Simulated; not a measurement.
C5H9OP: results and run times by method

C5H9OP (SMILES CC1=CC[PH](=O)C1) has 16 atoms, and is taken here as neutral and with spin multiplicity 1. A run at the CCSD(T)/def2-SVP level (147 basis functions) took 32 s, on 4 threads of an Arm Neoverse V1. Every run below took under a minute.

Neighbour distances include: P–O 1.49 Å, C–P 1.84 Å, C–C 1.35 to 1.51 Å, P–H 1.43 Å. Single points, run with an electronic-structure code. Each one ran with 4 threads of an Arm Neoverse V1.

Method   Basis                       Energy (hartree)  Correlation energy (hartree)  Wall time  Notes
MP2      def2-TZVPP (354 functions)  −611.54001        −1.22395                      11 s       11 frozen orbitals
CCSD(T)  def2-SVP (147 functions)    −610.95745        −1.08979                      32 s       11 frozen orbitals

No ratio is drawn from the two times, since the runs differ in settings.

Another geometry was used too. Neighbour distances include: P–O 1.46 Å, C–P 1.84 Å, C–C 1.33 to 1.51 Å, P–H 1.40 Å. Single point, run with an electronic-structure code. Settings: def2-SVP (147 functions); no search from other starts. r²SCAN-D4 took 2.2 s on 4 threads of an Arm Neoverse V1. Result: energy −612.03639 hartree.

The CCSD(T)/def2-SVP run was launched with:
    dft run input.yaml --threads 4 --pin off --max-ram 7830MiB --events-out events.jsonl --progress --plain --runs-dir runs

Times are wall-clock times, each measured once on a host shared with other jobs, which makes it rough. The times of the program are those of a development build of December 2026. Unless noted, its times include a search for a lower state from other starts. The results hold for the settings shown, and need not be converged.
